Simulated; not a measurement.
# What r²SCAN and CCSD(T) cost for GaSiH3BrCl

GaSiH3BrCl (SMILES [SiH3][Ga]([Cl])[Br]) has 7 atoms, and is taken here as neutral and with spin multiplicity 1. A run at the CCSD(T)/def2-SVP level (115 basis functions) finished in 9.9 s, on 2 threads of an Intel Xeon Platinum 8375C (Ice Lake). Every run below took under a minute.

Neighbour distances: Ga–Br 2.29 Å, Ga–Cl 2.15 Å, Ga–Si 2.39 Å, Si–H 1.49 Å. Single points, run with an electronic-structure code. Each run used 2 threads of an Intel Xeon Platinum 8375C (Ice Lake).
- PBE0 (def2-TZVPD, 227 functions; also forces): 11 s; energy −5249.82413 hartree, HOMO–LUMO gap 6.10 eV, dipole 2.60 D
- MP2 (def2-TZVPP, 222 functions; 28 frozen orbitals): 5.4 s; energy −5246.80162 hartree, correlation energy −0.80348 hartree
- CCSD(T) (def2-SVP, 115 functions; 28 frozen orbitals): 9.9 s; energy −5245.88594 hartree, correlation energy −0.71264 hartree

No ratio to PBE0/def2-TZVPD is drawn for MP2/def2-TZVPP or CCSD(T)/def2-SVP, since the runs differ in settings.

Another geometry was used too. Neighbour distances: Ga–Br 2.34 Å, Ga–Cl 2.11 Å, Ga–Si 2.42 Å, Si–H 1.47 Å. Single point, computed with an electronic-structure code. Settings: def2-SVP (115 functions); no search from other starts. r²SCAN-D4 took 1.8 s on 2 threads of an Intel Xeon Platinum 8375C (Ice Lake). Result: energy −5249.76082 hartree, HOMO–LUMO gap 4.58 eV.

The CCSD(T)/def2-SVP run was launched with `dft run input.yaml --threads 2 --pin off --max-ram 4350MiB --events-out events.jsonl --progress --plain --runs-dir runs`.

Times are wall-clock times, each measured once on a host shared with other jobs, which makes it rough. The times of the program are those of a development build of December 2026. Unless noted, its times include a search for a lower state from other starts. Results belong to these settings; their convergence is not shown here.
